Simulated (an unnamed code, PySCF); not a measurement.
# C4H3FO2Se: results and run times by method

C4H3FO2Se (SMILES O=CC1OC=C(F)[Se]1) has 11 atoms, and is taken here as neutral and with spin multiplicity 1.

Neighbour distances include: C–Se 1.92 to 2.04 Å, C–F 1.33 Å, C–O 1.20 to 1.38 Å, C–C 1.33 to 1.51 Å. Single points, computed with the unnamed code. Hardware for each run: 4 threads of an Intel Xeon Platinum 8488C (Sapphire Rapids).

| Method | Basis | Energy (hartree) | Wall time | Notes |
| --- | --- | --- | --- | --- |
| r²SCAN-D4 | def2-SVP (145 functions) | −2805.19318 | 1.3 s | no search from other starts |
| HF | STO-3G (56 functions) | −2770.57194 | 0.26 s |  |

No ratio is drawn from the two times, since the runs differ in settings.

Neighbour distances include: C–Se 1.92 to 2.04 Å, C–F 1.33 Å, C–O 1.20 to 1.38 Å, C–C 1.33 to 1.51 Å. NMR calculation with field gradients and a triplet excitation, computed with PySCF 2.14.0 (with in-house routines). Settings: pcSseg-1 (175 functions); density fitting; PBE0. Result: mean C shielding 46.0 ppm, mean H shielding 24.55 ppm, HOMO–LUMO gap 4.53 eV.

The r²SCAN-D4/def2-SVP run was launched with `dft run input.yaml --threads 4 --pin off --max-ram 7830MiB --events-out events.jsonl --progress --plain --runs-dir runs`.

Times are wall-clock times, each measured once on a host shared with other jobs, which makes it rough. The unnamed code was a development build of December 2026, and later builds may differ in speed. Unless noted, its times include a search for a lower state from other starts. Results belong to these settings; their convergence is not shown here.
